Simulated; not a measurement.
# What HF and r²SCAN cost for CuSi3HF

CuSi3HF (SMILES [F][Cu-][SiH+][Si]#[Si]) has 6 atoms, and is taken here as neutral and with spin multiplicity 2. A run at the r²SCAN-D4/def2-SVP level (104 basis functions) took 4.8 s, on 2 threads of an Intel Xeon Platinum 8375C (Ice Lake).

Neighbour distances: Cu–Si 2.23 Å, Cu–F 1.73 Å, Si–Si 2.18 to 2.26 Å, Si–H 1.52 Å. Single points, run with an electronic-structure code. Settings: unrestricted. Hardware for each run: 2 threads of an Intel Xeon Platinum 8375C (Ice Lake).

| Method | Basis | Energy (hartree) | Wall time | Notes |
| --- | --- | --- | --- | --- |
| r²SCAN-D4 | def2-SVP (104 functions) | −2608.63199 | 4.8 s | no search from other starts |
| HF | STO-3G (51 functions) | −2575.72072 | 38 s |  |

No ratio is drawn from the two times, since the runs differ in settings. ⟨S²⟩ of the unrestricted determinant reaches 3.05, against 0.75 for a pure spin state.

The r²SCAN-D4/def2-SVP run was launched with `dft run input.yaml --threads 2 --pin off --max-ram 4350MiB --events-out events.jsonl --progress --plain --runs-dir runs`.

Each time is the wall time of a single run on a host shared with other jobs, which makes it rough. The times of the program are those of a development build of December 2026. Unless noted, its times include a search for a lower state from other starts. Results belong to these settings; their convergence is not shown here.
